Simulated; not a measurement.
The cost of calculations on LiSr3

The system is a crystal of composition LiSr3. A relaxation of cell and atoms at the r²SCAN level (4 atoms, 12×12×12 k mesh) took 4.7 min, on 1 thread of an Arm Neoverse V2. Every run below took under five minutes.

Starting cell: 4 atoms, space group I4/mmm, edges of 7.256 Å, angles of 134.5°, 134.5° and 66.3°, 47.79 Å³ per atom. Relaxations of cell and atoms, run with an electronic-structure code. Settings: a 12×12×12 k mesh; no spin polarisation.

Method  Basis        Relaxed volume (Å³/atom)  Gap (eV)  Wall time  Hardware
PBE     PAW, 420 eV  47.69                     none      2.7 min    1 thread, Arm Neoverse V1
r²SCAN  PAW, 500 eV  49.06                     none      4.7 min    1 thread, Arm Neoverse V2

No ratio is drawn from the two times, since the runs differ in hardware and settings.

The r²SCAN run was launched with:
    dft run input.yaml --threads 1 --pin off --max-ram 3072MiB --backend cpu --events-out ev --progress --plain --runs-dir out

Times are wall-clock times, each measured once on a host shared with other jobs, which makes it rough. The program was a development build of December 2026, and later builds may differ in speed. Results belong to these settings; their convergence is not shown here.
